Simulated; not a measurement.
# BSi3H6Cl: results and run times by method

BSi3H6Cl (SMILES B[SiH]=[SiH][SiH2]Cl) has 11 atoms, and is taken here as neutral and with spin multiplicity 1. A run at the r²SCAN-D4/def2-SVP level (116 basis functions) finished in 2.1 s, on 2 threads of an Intel Xeon Platinum 8259CL (Cascade Lake). Every run below took under ten seconds.

Neighbour distances include: Si–Cl 2.05 Å, Si–Si 2.23 to 2.29 Å, B–Si 1.89 Å, Si–H 1.47 to 1.48 Å. Single points, run with an electronic-structure code. Each one ran with 2 threads of an Intel Xeon Platinum 8259CL (Cascade Lake).
- r²SCAN-D4 (def2-SVP, 116 functions; no search from other starts): 2.1 s; energy −1356.53105 hartree, HOMO–LUMO gap 1.83 eV
- HF (STO-3G, 47 functions): 0.36 s; energy −1339.19162 hartree

No ratio is drawn from the two times, since the runs differ in settings.

The r²SCAN-D4/def2-SVP run was launched with `dft run input.yaml --threads 2 --pin off --max-ram 4350MiB --events-out events.jsonl --progress --plain --runs-dir runs`.

Times are wall-clock times, each measured once on a shared host, where other jobs can slow it. The program was a development build of December 2026, and later builds may differ in speed. Unless noted, its times include a search for a lower state from other starts. The results hold for the settings shown, and need not be converged.
